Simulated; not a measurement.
CuHBr at 11 levels of theory: results, times and hardware

CuHBr has 3 atoms, and is taken here with a charge of +1 and with spin multiplicity 1. A run at the CCSD(T)/def2-TZVPPD level (141 basis functions) needed 21 s, on 2 threads of an Arm Neoverse N1. Every run below took under a minute.

Neighbour distances: Cu–Br 2.35 Å, Br–H 1.43 Å. Single points, computed with an electronic-structure code. Each run used 2 threads of an Arm Neoverse N1.

Method     Basis                        Energy (hartree)  Correlation energy (hartree)  HOMO–LUMO gap (eV)  Wall time  Notes
BLYP-D4    def2-TZVPPD (141 functions)  −4215.13576       –                             –                   3.5 s
PBE-D4     def2-TZVPPD (141 functions)  −4214.37894       –                             –                   3.0 s
B97M-V     def2-TZVPPD (141 functions)  −4214.20451       –                             –                   13 s
r²SCAN-D4  def2-TZVPPD (141 functions)  −4214.97717       –                             –                   6.5 s
HF         STO-3G (37 functions)        −4165.34597       –                             –                   3.3 s
HSE06-D4   def2-TZVPPD (141 functions)  −4214.47497       –                             –                   4.9 s
PBE0-D4    def2-TZVPPD (141 functions)  −4214.47314       –                             5.92                4.4 s
ωB97M-V    def2-TZVPPD (141 functions)  −4214.77952       –                             –                   15 s
B2PLYP     def2-TZVPPD (141 functions)  −4214.35327       –                             –                   9.0 s      18 frozen orbitals
MP2        def2-QZVPPD (231 functions)  −4212.90825       −1.10468                      –                   18 s       18 frozen orbitals
CCSD(T)    def2-TZVPPD (141 functions)  −4212.44652       −0.73288                      –                   21 s       18 frozen orbitals

At the same numerical settings on the same kind of machine, ωB97M-V/def2-TZVPPD took about 5.0 times as long as PBE-D4/def2-TZVPPD, B2PLYP/def2-TZVPPD about 3.0 times and CCSD(T)/def2-TZVPPD about 6.8 times. No ratio to PBE-D4/def2-TZVPPD is drawn for MP2/def2-QZVPPD, since the runs differ in settings.

The CCSD(T)/def2-TZVPPD run was launched with:
    dft run in.yaml --threads 2 --pin off --events-out ev --progress --plain --max-ram 5222MiB

Times are wall-clock times, each measured once on a shared host, where other jobs can slow it. The program was a development build of December 2026, and later builds may differ in speed. Unless noted, its times include a search for a lower state from other starts. Results belong to these settings; their convergence is not shown here.
